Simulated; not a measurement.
Sn2Ge at 3 levels of theory: results, times and hardware

Sn2Ge has 3 atoms, and is taken here as neutral and with spin multiplicity 1. A run at the PBE0-D4/def2-TZVP level (148 basis functions) took 1.8 s, on 4 threads of an Arm Neoverse V2, building on an earlier run. Every run below took under ten seconds.

Neighbour distances: Sn–Ge 2.57 to 2.58 Å. Single points, run with an electronic-structure code. Settings: def2-TZVP (148 functions); no search from other starts; core potential; started from an earlier run. Each one ran with 4 threads of an Arm Neoverse V2.

Method     Energy (hartree)  HOMO–LUMO gap (eV)  Wall time
PBE-D4     −2505.33489       1.31                1.1 s
r²SCAN-D4  −2505.78169       1.49                2.6 s
PBE0-D4    −2505.38364       2.49                1.8 s

No ratio to PBE-D4 is drawn for r²SCAN-D4 or PBE0-D4, because of a start from an earlier run.

The PBE0-D4 run was launched with:
    dft run in.yaml --threads 4 --pin off --events-out ev --progress --plain --max-ram 3916MiB

Times are wall-clock times, each measured once on a host shared with other jobs, which makes it rough. The program was a development build of December 2026, and later builds may differ in speed. The results hold for the settings shown, and need not be converged.
